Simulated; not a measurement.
# Timings for Be31S32: r²SCAN and HSE06

The system is a supercell of composition Be31S32 with a charge of −1 per cell. A run at the HSE06 level (63 atoms, 1×1×1 shifted k mesh) took 70 s, on one NVIDIA H100 GPU and 2 threads of an AMD EPYC 7R13 (Zen 3). Every run below took under five minutes.

Cell: 63 atoms, edges of 9.676 Å, angles of 90°, 14.38 Å³ per atom. Single points with forces, populations and analysis of states, computed with an electronic-structure code. Settings: a 1×1×1 shifted k mesh; spin-polarised; symmetry off. Hardware for each run: one NVIDIA H100 GPU and 2 threads of an AMD EPYC 7R13 (Zen 3).

| Method | Basis | Gap (eV) | Largest force (eV/Å) | Net moment (μB) | Wall time |
| --- | --- | --- | --- | --- | --- |
| r²SCAN | PAW, 500 eV | none | 0.125 | 1.00 | 11 s |
| HSE06 | PAW, 420 eV | – | 0.170 | – | 70 s |

No ratio is drawn from the two times, since the runs differ in settings. At one k point in this cell, the results of HSE06 may be off.

The HSE06 run was launched with `dft run in.yaml --threads 2 --pin off --max-ram 20900MiB --runs-dir r --events-out ev --progress --plain --backend cuda --devices 0, --max-vram 18GiB`.

Each time is the wall time of a single run on a host shared with other jobs, which makes it rough. Other jobs may have used the GPU too. The times of the program are those of a development build of December 2026. With spin, its times can include a search for a lower state. The 1×1×1 mesh is coarse, and a denser one would cost more. Results belong to these settings; their convergence is not shown here.
